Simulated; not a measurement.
The cost of calculations on C13H13S

C13H13S (SMILES C[S+](c1ccccc1)c1ccccc1) has 27 atoms, and is taken here with a charge of +1 and with spin multiplicity 1. A run at the MP2/def2-SVP level (265 basis functions) finished in 36 s, on 4 threads of an Intel Xeon at 2.5 GHz, building on an earlier run. Every run below took under a minute.

Neighbour distances: C–S 1.78 to 1.80 Å, C–C 1.39 to 1.40 Å, C–H 1.09 to 1.10 Å. Single points, run with an electronic-structure code. Settings: no search from other starts. Each one ran with 4 threads of an Intel Xeon at 2.5 GHz.

Method     Basis                      Energy (hartree)  Correlation energy (hartree)  HOMO–LUMO gap (eV)  Wall time  Notes
PBE-D4     def2-SVP (265 functions)   −899.86886        –                             4.27                11 s       started from an earlier run
r²SCAN-D4  def2-TZVP (518 functions)  −901.03039        –                             4.47                50 s       started from an earlier run; also forces
HF         6-31G (156 functions)      −896.89553        –                             11.95               10 s
B3LYP-D4   6-31G (156 functions)      −901.03795        –                             6.02                14 s
PBE0-D4    def2-SVP (265 functions)   −899.95516        –                             6.11                23 s       started from an earlier run
MP2        def2-SVP (265 functions)   −898.48669        −1.83151                      –                   36 s       18 frozen orbitals; started from an earlier run

On like hardware and at like settings, B3LYP-D4/6-31G took about 1.4 times as long as HF/6-31G. No ratio to HF/6-31G is drawn for PBE0-D4/def2-SVP or MP2/def2-SVP, since the runs differ in settings.

The MP2/def2-SVP run was launched with:
    dft run in.yaml --threads 4 --pin off --events-out ev --progress --plain --max-ram 6963MiB

Times are wall-clock times, each measured once on a host shared with other jobs, which makes it rough. The program was a development build of December 2026, and later builds may differ in speed. The results hold for the settings shown, and need not be converged.
